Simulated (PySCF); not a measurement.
C4H5FOSi at 5 levels of theory: results, times and hardware

C4H5FOSi (SMILES C#C[SiH](O)C(=C)F) has 12 atoms, and is taken here as neutral and with spin multiplicity 1. An NMR calculation at the PBE0/pcSseg-1 level (151 basis functions) took 8.8 s in PySCF, on 1 thread of an Intel Xeon 6975P-C (Granite Rapids). Every run below took under a minute.

Neighbour distances include: Si–O 1.66 Å, Si–C 1.83 to 1.88 Å, C–F 1.35 Å, C–C 1.22 to 1.33 Å. NMR calculations, computed with PySCF 2.14.0 (with in-house routines). Settings: pcSseg-1 (151 functions); density fitting. Hardware for each run: 1 thread of an Intel Xeon 6975P-C (Granite Rapids).

Method   Mean C shielding (ppm)  Mean H shielding (ppm)  HOMO–LUMO gap (eV)  Wall time
KT2      71.5                    27.39                   4.71                14 s
PBE      60.9                    27.42                   4.73                14 s
B97-2    65.7                    27.57                   6.60                8.8 s
PBE0     62.9                    27.40                   6.89                8.8 s
ωB97X-D  62.6                    27.52                   10.54               12 s

With matching settings and hardware, PBE0 took about 0.63 times as long as PBE. A ratio under one can come from fewer iterations or a quieter host.

Each time is the wall time of a single run on a shared host, where other jobs can slow it. The results hold for the settings shown, and need not be converged.
